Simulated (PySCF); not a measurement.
# The cost of calculations on P2H

P2H (SMILES [P-]=P) has 3 atoms, and is taken here with a charge of −1 and with spin multiplicity 1. A run at the CCSD(T)/ma-def2-TZVP level (88 basis functions) took 5.0 s in PySCF, on 1 thread of an Intel Xeon Platinum 8581C (Emerald Rapids). Every run below took under ten seconds.

Neighbour distances: P–P 2.03 Å, P–H 1.47 Å. Single points, computed with PySCF 2.14.0 (with in-house routines). Settings: ma-def2-TZVP (88 functions).

| Method | Energy (hartree) | Correlation energy (hartree) | HOMO–LUMO gap (eV) | Wall time | Hardware | Notes |
| --- | --- | --- | --- | --- | --- | --- |
| HF | −682.05598 | – | 6.46 | 0.25 s | 1 thread, Intel Xeon Platinum 8581C (Emerald Rapids) | density fitting |
| ωB97X-D3(BJ) | −683.35123 | – | 6.33 | 0.68 s | 1 thread, Arm Neoverse V2 | density fitting |
| MP2 | −682.34994 | −0.29398 | – | 0.92 s | 1 thread, Intel Xeon Platinum 8581C (Emerald Rapids) | 10 frozen orbitals |
| CCSD(T) | −682.39912 | −0.34316 | – | 5.0 s | 1 thread, Intel Xeon Platinum 8581C (Emerald Rapids) | 10 frozen orbitals |

No ratio to HF is drawn for ωB97X-D3(BJ), MP2 or CCSD(T), since the runs differ in hardware or settings. MP2 gives 86 % of the correlation energy of CCSD(T).

Times are wall-clock times, each measured once on a host shared with other jobs, which makes it rough. The results hold for the settings shown, and need not be converged.
